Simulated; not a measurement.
# Timings for CH2AlF2: PBE, CCSD(T) and more

CH2AlF2 (SMILES F[C-](F)[AlH2]) has 6 atoms, and is taken here with a charge of −1 and with spin multiplicity 1. A run at the CCSD(T)/def2-TZVPPD level (199 basis functions) finished in 2.1 min, on 2 threads of an Arm Neoverse N1. Every run below took under five minutes.

Neighbour distances: Al–C 1.85 Å, C–F 1.37 Å, Al–H 1.61 Å. Single points, computed with an electronic-structure code. Settings: def2-TZVPPD (199 functions). Hardware for each run: 2 threads of an Arm Neoverse N1.
- PBE-D4: 3.5 s; energy −481.14251 hartree
- r²SCAN-D4: 7.0 s; energy −481.37844 hartree
- B3LYP-D4: 6.0 s; energy −481.54379 hartree
- PBE0-D4: 4.8 s; energy −481.15633 hartree, HOMO–LUMO gap 3.25 eV
- ωB97M-V: 17 s; energy −481.42386 hartree
- CCSD(T) (8 frozen orbitals): 2.1 min; energy −480.69079 hartree, correlation energy −0.81973 hartree

At the same numerical settings on the same kind of machine, r²SCAN-D4 took about 2.0 times as long as PBE-D4, ωB97M-V about 4.7 times and CCSD(T) about 35 times. The highest filled level lies above zero in at least one run, where the extra charge is then held only by the finite basis.

The CCSD(T) run was launched with `dft run in.yaml --threads 2 --pin off --events-out ev --progress --plain --max-ram 4352MiB`.

Times are wall-clock times, each measured once on a host shared with other jobs, which makes it rough. The times of the program are those of a development build of December 2026. Unless noted, its times include a search for a lower state from other starts. The results hold for the settings shown, and need not be converged.
